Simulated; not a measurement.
# CF2I2: results and run times by method

CF2I2 (SMILES FC(F)(I)I) has 5 atoms, and is taken here as neutral and with spin multiplicity 1. A geometry optimisation at the B3LYP-D4/def2-TZVPP level (193 basis functions) needed 34 s, on 4 threads of an Arm Neoverse N1. Every run below took under a minute.

Neighbour distances at the start: C–I 2.21 Å, C–F 1.33 Å. Geometry optimisations, computed with an electronic-structure code. Settings: core potential.

| Method | Basis | Energy (hartree) | Dipole (D) | Wall time | Hardware |
| --- | --- | --- | --- | --- | --- |
| PBE-D4 | def2-SVP (94 functions) | −832.73922 | 0.45 | 15 s | 2 threads, Arm Neoverse N1 |
| r²SCAN-D4 | def2-TZVPP (193 functions) | −833.42805 | 0.59 | 45 s | 4 threads, Arm Neoverse N1 |
| HF | def2-SVP (94 functions) | −829.80933 | 1.13 | 19 s | 2 threads, Arm Neoverse N1 |
| B3LYP-D4 | def2-TZVPP (193 functions) | −833.48999 | 0.82 | 34 s | 4 threads, Arm Neoverse N1 |
| PBE0-D4 | def2-TZVPP (193 functions) | −833.09227 | 0.73 | 50 s | 4 threads, Intel Xeon at 2.5 GHz (Skylake/Cascade Lake) |

No ratio to PBE-D4/def2-SVP is drawn for r²SCAN-D4/def2-TZVPP, B3LYP-D4/def2-TZVPP or PBE0-D4/def2-TZVPP, since the runs differ in hardware and settings.

The B3LYP-D4/def2-TZVPP run was launched with `dft run input.yaml --threads 4 --pin off --max-ram 10240MiB --backend cpu --events-out ev --progress --plain --runs-dir out`.

Each time is the wall time of a single run on a shared host, where other jobs can slow it. The program was a development build of December 2026, and later builds may differ in speed. Unless noted, its times include a search for a lower state from other starts. The results hold for the settings shown, and need not be converged.
